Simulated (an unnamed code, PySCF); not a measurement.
# The cost of calculations on C4H11O

C4H11O (SMILES CCC(C)[OH2+]) has 16 atoms, and is taken here with a charge of +1 and with spin multiplicity 1. A run at the CCSD(T)/def2-SVP level (125 basis functions) finished in 7.2 s in the unnamed code, on 2 threads of an Intel Xeon 6975P-C (Granite Rapids).

Neighbour distances: C–O 1.59 Å, C–C 1.50 to 1.53 Å, O–H 0.99 Å, C–H 1.11 to 1.12 Å. Single points, computed with the unnamed code. Each one ran with 2 threads of an Intel Xeon 6975P-C (Granite Rapids).
- PBE0 (def2-SVPD, 191 functions; also forces): 3.6 s; energy −233.55735 hartree, HOMO–LUMO gap 9.17 eV
- MP2 (def2-TZVPP, 309 functions; 5 frozen orbitals): 6.0 s; energy −233.51258 hartree, correlation energy −0.94453 hartree
- CCSD(T) (def2-SVP, 125 functions; 5 frozen orbitals): 7.2 s; energy −233.15999 hartree, correlation energy −0.85636 hartree

No ratio to PBE0/def2-SVPD is drawn for MP2/def2-TZVPP or CCSD(T)/def2-SVP, since the runs differ in settings.

Another geometry was used too. Neighbour distances: C–O 1.57 Å, C–C 1.50 to 1.52 Å, O–H 0.98 Å, C–H 1.10 to 1.11 Å. Single points, computed with PySCF 2.14.0 (with in-house routines). Settings: density fitting. Each run used 1 thread of an Arm Neoverse V2.
- BLYP (6-31G, 67 functions; continuum solvent, toluene): energy −233.86441 hartree, HOMO–LUMO gap 6.95 eV
- ωB97X-D3(BJ) (def2-TZVP, 221 functions; continuum solvent, N,N-dimethylformamide): energy −234.29526 hartree, HOMO–LUMO gap 14.54 eV

Another geometry was used too. Neighbour distances: C–O 1.51 Å, C–C 1.51 to 1.53 Å, O–H 0.98 to 0.99 Å, C–H 1.09 Å. Single point, computed with the unnamed code. Settings: def2-SVP (125 functions); no search from other starts. r²SCAN-D4 took 1.3 s on 2 threads of an Intel Xeon 6975P-C (Granite Rapids). Result: energy −233.67242 hartree.

The CCSD(T)/def2-SVP run was launched with `dft run input.yaml --threads 2 --pin off --max-ram 4350MiB --events-out events.jsonl --progress --plain --runs-dir runs`.

Times are wall-clock times, each measured once on a shared host, where other jobs can slow it. The times of the unnamed code are those of a development build of December 2026. Unless noted, its times include a search for a lower state from other starts. The results hold for the settings shown, and need not be converged.
